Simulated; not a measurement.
The cost of calculations on C2H8GeO

C2H8GeO (SMILES C[CH](O)[GeH3]) has 12 atoms, and is taken here as neutral and with spin multiplicity 1. A run at the CCSD(T)/def2-TZVPP level (253 basis functions) needed 1.8 min, on 4 threads of an Intel Xeon Platinum 8488C (Sapphire Rapids). Every run below took under five minutes.

Neighbour distances include: Ge–C 1.98 Å, C–O 1.42 Å, C–C 1.52 Å, Ge–H 1.54 Å. Single points, computed with an electronic-structure code. Hardware for each run: 4 threads of an Intel Xeon Platinum 8488C (Sapphire Rapids).

Method     Basis                        Energy (hartree)  Correlation energy (hartree)  HOMO–LUMO gap (eV)  Dipole (D)  Wall time  Notes
LDA        def2-TZVPP (253 functions)   −2228.81705       –                             6.11                –           0.90 s
revPBE-D4  def2-TZVPP (253 functions)   −2233.10896       –                             6.23                –           1.4 s
B97M-V     def2-TZVPP (253 functions)   −2232.88817       –                             6.85                –           4.8 s
r²SCAN-D4  def2-TZVPP (253 functions)   −2233.19948       –                             7.11                1.96        2.9 s      also forces
HF         aug-cc-pVDZ (177 functions)  −2230.58825       –                             –                   2.06        0.70 s     density fitting; also forces
HSE06-D4   def2-TZVPP (253 functions)   −2232.85031       –                             7.78                –           2.3 s
PBE0-D4    def2-TZVPP (253 functions)   −2232.85918       –                             8.56                –           2.1 s
ωB97X-V    def2-TZVPP (253 functions)   −2233.05977       –                             12.86               –           4.9 s
PBE-QIDH   def2-TZVPP (253 functions)   −2232.50663       –                             –                   –           3.9 s      12 frozen orbitals
MP2        def2-QZVPP (500 functions)   −2231.88163       −1.16799                      –                   –           19 s       12 frozen orbitals
RPA@PBE    def2-TZVPP (253 functions)   −2232.00923       −1.40514                      –                   –           3.6 s      12 frozen orbitals
CCSD(T)    def2-TZVPP (253 functions)   −2231.59571       −0.93163                      –                   –           1.8 min    12 frozen orbitals

At the same numerical settings on the same kind of machine, PBE-QIDH/def2-TZVPP took about 2.8 times as long as revPBE-D4/def2-TZVPP, RPA@PBE/def2-TZVPP about 2.6 times and CCSD(T)/def2-TZVPP about 77 times. No ratio to revPBE-D4/def2-TZVPP is drawn for r²SCAN-D4/def2-TZVPP or MP2/def2-QZVPP, since the runs differ in settings.

The CCSD(T)/def2-TZVPP run was launched with:
    dft run in.yaml --threads 4 --pin off --events-out ev --progress --plain --max-ram 10444MiB

Times are wall-clock times, each measured once on a shared host, where other jobs can slow it. The program was a development build of December 2026, and later builds may differ in speed. Unless noted, its times include a search for a lower state from other starts. Results belong to these settings; their convergence is not shown here.
